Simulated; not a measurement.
# What PBE and CCSD(T) cost for Mg3

Mg3 has 3 atoms, and is taken here with a charge of +1 and with spin multiplicity 4, which need not be its ground state. A run at the CCSD(T)/def2-TZVPP level (96 basis functions) finished in 4.4 s, on 4 threads of an Intel Xeon 6975P-C (Granite Rapids), building on an earlier run. Every run below took under ten seconds.

Neighbour distances: Mg–Mg 3.27 Å. Single points, run with an electronic-structure code. Settings: unrestricted; no search from other starts; started from an earlier run. Each run used 4 threads of an Intel Xeon 6975P-C (Granite Rapids).

| Method | Basis | Energy (hartree) | Correlation energy (hartree) | Wall time | Notes |
| --- | --- | --- | --- | --- | --- |
| PBE | def2-TZVP (96 functions) | −599.54712 | – | 0.55 s |  |
| r²SCAN | def2-TZVP (96 functions) | −599.83305 | – | 1.4 s |  |
| HF | def2-TZVP (96 functions) | −598.57364 | – | 0.50 s |  |
| LC-ωPBE | def2-TZVP (96 functions) | −599.66826 | – | 1.6 s |  |
| r²SCANh | def2-TZVP (96 functions) | −599.82688 | – | 1.4 s |  |
| ωB97X-V | def2-TZVP (96 functions) | −599.78985 | – | 2.9 s |  |
| B2PLYP | def2-TZVP (96 functions) | −599.71236 | – | 0.85 s | 3 frozen orbitals |
| MP2 | def2-TZVP (96 functions) | −599.09029 | −0.51666 | 0.50 s | 3 frozen orbitals |
| RPA@PBE | def2-TZVP (96 functions) | −599.39484 | −0.84849 | 1.0 s | 3 frozen orbitals |
| CCSD(T) | def2-TZVPP (96 functions) | −599.12750 | −0.55387 | 4.4 s | 3 frozen orbitals |

No ratio to PBE/def2-TZVP is drawn for the higher levels, because of different settings or a start from an earlier run.

The CCSD(T)/def2-TZVPP run was launched with `dft run in.yaml --threads 4 --pin off --events-out ev --progress --plain --max-ram 3916MiB`.

Times are wall-clock times, each measured once on a shared host, where other jobs can slow it. The program was a development build of December 2026, and later builds may differ in speed. The results hold for the settings shown, and need not be converged.
